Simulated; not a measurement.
# How long does r²SCAN take for C3H8GeN2Si?

C3H8GeN2Si (SMILES [SiH3]c1cc[n]([GeH3])n1) has 15 atoms, and is taken here as neutral and with spin multiplicity 1. A run at the r²SCAN-D4/def2-SVP level (160 basis functions) took 2.5 s, on 4 threads of an Arm Neoverse V1. Every run below took under ten seconds.

Neighbour distances include: Ge–N 1.83 Å, Si–C 1.87 Å, N–N 1.34 Å, C–N 1.32 to 1.35 Å. Single points, run with an electronic-structure code. Each one ran with 4 threads of an Arm Neoverse V1.

| Method | Basis | Energy (hartree) | Wall time | Notes |
| --- | --- | --- | --- | --- |
| r²SCAN-D4 | def2-SVP (160 functions) | −2594.42123 | 2.5 s | no search from other starts |
| HF | STO-3G (60 functions) | −2561.73446 | 0.30 s |  |

No cost ratio is given, since the runs differ in settings.

The r²SCAN-D4/def2-SVP run was launched with `dft run input.yaml --threads 4 --pin off --max-ram 7830MiB --events-out events.jsonl --progress --plain --runs-dir runs`.

Each time is the wall time of a single run on a host shared with other jobs, which makes it rough. The times of the program are those of a development build of December 2026. Unless noted, its times include a search for a lower state from other starts. The results hold for the settings shown, and need not be converged.
